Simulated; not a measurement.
# How long does CCSD(T) take for B3SiN3H8S?

B3SiN3H8S (SMILES [SiH3]N1BNBNB1S) has 16 atoms, and is taken here as neutral and with spin multiplicity 1. A run at the CCSD(T)/def2-SVP level (160 basis functions) took 4.3 min, on 2 threads of an AMD EPYC (Zen 3). Every run below took under five minutes.

Neighbour distances include: B–S 1.85 Å, Si–N 1.78 Å, B–N 1.43 to 1.45 Å, S–H 1.35 Å. Single points, computed with an electronic-structure code. Each run used 2 threads of an AMD EPYC (Zen 3).
- MP2 (def2-TZVPP, 382 functions; 16 frozen orbitals): 95 s; energy −930.15055 hartree, correlation energy −1.20158 hartree
- CCSD(T) (def2-SVP, 160 functions; 16 frozen orbitals): 4.3 min; energy −929.51342 hartree, correlation energy −1.07237 hartree

No ratio is drawn from the two times, since the runs differ in settings.

Another geometry was used too. Neighbour distances include: B–S 1.83 Å, Si–N 1.76 Å, B–N 1.41 to 1.44 Å, S–H 1.33 Å. Single point, computed with an electronic-structure code. Settings: def2-SVP (160 functions); no search from other starts. r²SCAN-D4 took 18 s on 2 threads of an AMD EPYC (Zen 3). Result: energy −931.01205 hartree, HOMO–LUMO gap 5.85 eV.

The CCSD(T)/def2-SVP run was launched with `dft run input.yaml --threads 2 --pin off --max-ram 5220MiB --events-out events.jsonl --progress --plain --runs-dir runs`.

Each time is the wall time of a single run on a shared host, where other jobs can slow it. The times of the program are those of a development build of December 2026. Unless noted, its times include a search for a lower state from other starts. Results belong to these settings; their convergence is not shown here.
